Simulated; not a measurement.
# GaH3: results and run times by method

GaH3 has 4 atoms, and is taken here with a charge of +1 and with spin multiplicity 2. A run at the full CI/aug-cc-pVDZ level (63 basis functions) finished in 9.5 s, on one NVIDIA H100 GPU and 2 threads of an AMD EPYC 7R13 (Zen 3). Every run below took under a minute.

Neighbour distances: Ga–H 1.58 Å. No bond of normal length joins GaH, H and H, which come within 0.81 Å. Single points, run with an electronic-structure code.

| Method | Basis | Energy (hartree) | Correlation energy (hartree) | Wall time | Hardware | Notes |
| --- | --- | --- | --- | --- | --- | --- |
| LDA | aug-cc-pVDZ (63 functions) | −1923.16080 | – | 0.60 s | 1 thread, AMD EPYC 7R13 (Zen 3) | unrestricted |
| PBE | aug-cc-pVDZ (63 functions) | −1925.93857 | – | 1.2 s | 1 thread, AMD EPYC 7R13 (Zen 3) | unrestricted |
| r²SCAN | aug-cc-pVDZ (63 functions) | −1926.22182 | – | 2.8 s | 1 thread, AMD EPYC 7R13 (Zen 3) | unrestricted |
| HF | aug-cc-pVDZ (63 functions) | −1924.61224 | – | 0.72 s | 1 thread, AMD EPYC 7R13 (Zen 3) | unrestricted |
| B3LYP | aug-cc-pVDZ (63 functions) | −1926.29539 | – | 1.8 s | 1 thread, AMD EPYC 7R13 (Zen 3) | unrestricted |
| PBE0 | aug-cc-pVDZ (63 functions) | −1925.98148 | – | 1.7 s | 1 thread, AMD EPYC 7R13 (Zen 3) | unrestricted |
| ωB97M-V | aug-cc-pVDZ (63 functions) | −1926.11793 | – | 6.0 s | 1 thread, AMD EPYC 7R13 (Zen 3) | unrestricted |
| B2PLYP | aug-cc-pVDZ (63 functions) | −1925.81807 | – | 2.0 s | 1 thread, AMD EPYC 7R13 (Zen 3) | 14 frozen orbitals; unrestricted |
| MP2 | aug-cc-pVDZ (63 functions) | −1924.67080 | −0.06190 | 1.5 s | 1 thread, Intel Xeon Platinum 8488C (Sapphire Rapids) | 14 frozen orbitals; restricted open-shell; also forces |
| RPA@PBE | aug-cc-pVDZ (63 functions) | −1924.74623 | −0.15752 | 1.6 s | 1 thread, AMD EPYC 7R13 (Zen 3) | 14 frozen orbitals; unrestricted |
| CCSD(T) | aug-cc-pVDZ (63 functions) | −1924.69368 | −0.08145 | 1.9 s | 1 thread, AMD EPYC 7R13 (Zen 3) | 14 frozen orbitals; unrestricted |
| CCSD(T) | cc-pVTZ (85 functions) | −1924.77493 | −0.08923 | 7.5 s | 1 thread, Intel Xeon Platinum 8488C (Sapphire Rapids) | 14 frozen orbitals; unrestricted; also forces |
| CCSDT | cc-pVDZ (42 functions) | −1924.69077 | −0.08277 | 4.8 s | 1 thread, Intel Xeon 6975P-C (Granite Rapids) | 14 frozen orbitals; restricted open-shell; also forces |
| CCSDT(Q) | aug-cc-pVDZ (63 functions) | −1924.69403 | −0.08179 | 11 s | 1 thread, AMD EPYC 7R13 (Zen 3) | 14 frozen orbitals; unrestricted |
| CCSDTQ | aug-cc-pVDZ (63 functions) | −1924.69403 | −0.08179 | 13 s | 1 × NVIDIA H100 + 2 threads, AMD EPYC 7R13 (Zen 3) | 14 frozen orbitals; unrestricted |
| full CI | aug-cc-pVDZ (63 functions) | −1924.69366 | – | 9.5 s | 1 × NVIDIA H100 + 2 threads, AMD EPYC 7R13 (Zen 3) | 14 frozen orbitals; restricted open-shell |

No ratio to PBE/aug-cc-pVDZ is drawn for the higher levels, because of different hardware or settings or searches for a lower state. CCSDTQ/aug-cc-pVDZ lies 0.35 millihartree below CCSD(T)/aug-cc-pVDZ.

The full CI/aug-cc-pVDZ run was launched with `dft run in.yaml --threads 2 --pin off --events-out ev --progress --plain --max-ram 49920MiB --backend cuda --devices 0, --max-vram 37GiB`.

Times are wall-clock times, each measured once on a shared host, where other jobs can slow it. Other jobs may have used the GPU too. The times of the program are those of a development build of December 2026. Unless noted, its times include a search for a lower state from other starts. Results belong to these settings; their convergence is not shown here.
